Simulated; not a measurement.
CH9N3OTi: results and run times by method

CH9N3OTi has 15 atoms, and is taken here as neutral and with spin multiplicity 1. A run at the ωB97M-V/def2-TZVPP level (345 basis functions) finished in 3.1 s, on one NVIDIA H100 GPU and 2 threads of an AMD EPYC 7R13 (Zen 3). Every run below took under five minutes.

Neighbour distances include: Ti–O 1.74 Å, Ti–N 1.87 Å, Ti–C 2.87 Å, C–O 1.39 Å. Single point with forces, run with an electronic-structure code. Settings: def2-TZVPP (345 functions). ωB97M-V took 3.1 s on one NVIDIA H100 GPU and 2 threads of an AMD EPYC 7R13 (Zen 3). Result: energy −1132.55000 hartree, dipole 0.58 D.

Neighbour distances at the start include: Ti–O 1.98 Å, Ti–N 2.02 to 2.09 Å, Ti–C 2.71 Å, C–O 1.36 Å. Geometry optimisation, run with an electronic-structure code. Settings: def2-SVP (146 functions). PBE-D4 took 75 s on 2 threads of an AMD EPYC 7R13 (Zen 3). Result: energy −1131.75359 hartree, dipole 0.53 D.

Each time is the wall time of a single run on a host shared with other jobs, which makes it rough. Other jobs may have used the GPU too. The program was a development build of December 2026, and later builds may differ in speed. Unless noted, its times include a search for a lower state from other starts. Results belong to these settings; their convergence is not shown here.
